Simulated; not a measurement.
# The cost of calculations on CH4NSi

CH4NSi has 7 atoms, and is taken here as neutral and with spin multiplicity 2. A run at the CCSD(T)/def2-TZVPP level (160 basis functions) finished in 67 s, on 2 threads of an Arm Neoverse V2. Every run below took under five minutes.

Neighbour distances: Si–N 1.60 Å, Si–C 1.89 Å, N–H 1.01 Å, C–H 1.09 Å. Single points, run with an electronic-structure code. Settings: def2-TZVPP (160 functions); unrestricted. Each one ran with 2 threads of an Arm Neoverse V2.
- PBE-D4: 2.5 s; energy −384.48874 hartree
- r²SCAN-D4: 5.5 s; energy −384.67237 hartree
- B3LYP-D4: 2.9 s; energy −384.78434 hartree
- PBE0-D4: 3.1 s; energy −384.51690 hartree
- ωB97M-V: 10 s; energy −384.68312 hartree
- CCSD(T) (7 frozen orbitals): 67 s; energy −384.10631 hartree, correlation energy −0.53656 hartree

No ratio to PBE-D4 is drawn for the higher levels, because of different settings or searches for a lower state.

The CCSD(T) run was launched with `dft run in.yaml --threads 2 --pin off --events-out ev --progress --plain --max-ram 4352MiB`.

Each time is the wall time of a single run on a host shared with other jobs, which makes it rough. The program was a development build of December 2026, and later builds may differ in speed. Unless noted, its times include a search for a lower state from other starts. Results belong to these settings; their convergence is not shown here.
